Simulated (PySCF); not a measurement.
C2H6F2GeS: results and run times by method

C2H6F2GeS (SMILES C[S][GeH2][CH](F)F) has 12 atoms, and is taken here as neutral and with spin multiplicity 1. An NMR calculation at the PBE0/pcSseg-1 level (163 basis functions) needed 25 s in PySCF, on 1 thread of an Intel Xeon Platinum 8488C (Sapphire Rapids). Every run below took under a minute.

Neighbour distances include: Ge–S 2.21 Å, Ge–C 2.01 Å, C–S 1.83 Å, C–F 1.36 Å. NMR calculations, run with PySCF 2.14.0 (with in-house routines). Settings: density fitting. Each run used 1 thread of an Intel Xeon Platinum 8488C (Sapphire Rapids).

Method  Basis                     Mean C shielding (ppm)  Mean H shielding (ppm)  HOMO–LUMO gap (eV)  Wall time  Notes
revPBE  6-311G** (178 functions)  113.2                   28.19                   4.83                29 s
PBE0    pcSseg-1 (163 functions)  115.1                   27.92                   6.95                25 s       also field gradients

No ratio is drawn from the two times, since the runs differ in settings.

Times are wall-clock times, each measured once on a shared host, where other jobs can slow it. The results hold for the settings shown, and need not be converged.
